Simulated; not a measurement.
# What PBE and PBE0 cost for B3As3H6

B3As3H6 has 12 atoms, and is taken here with a charge of +1 and with spin multiplicity 2. A run at the PBE0-D4/def2-TZVP level (273 basis functions) needed 66 s, on 4 threads of an Arm Neoverse V1. Every run below took under five minutes.

Neighbour distances: B–As 2.00 to 2.04 Å, As–H 1.53 to 1.54 Å, B–H 1.22 Å. Single points, run with an electronic-structure code. Settings: def2-TZVP (273 functions); unrestricted; no search from other starts. Each run used 4 threads of an Arm Neoverse V1.

| Method | Energy (hartree) | Wall time | Notes |
| --- | --- | --- | --- |
| LDA | −6774.72145 | 8.5 s | started from an earlier run |
| PBE-D4 | −6784.33950 | 20 s | started from an earlier run |
| PBE0-D4 | −6784.54523 | 66 s |  |

No ratio to PBE-D4 is drawn for PBE0-D4, since the runs differ in settings.

The PBE0-D4 run was launched with `dft run in.yaml --threads 4 --pin off --events-out ev --progress --plain --max-ram 8704MiB`.

Times are wall-clock times, each measured once on a shared host, where other jobs can slow it. The program was a development build of December 2026, and later builds may differ in speed. The results hold for the settings shown, and need not be converged.
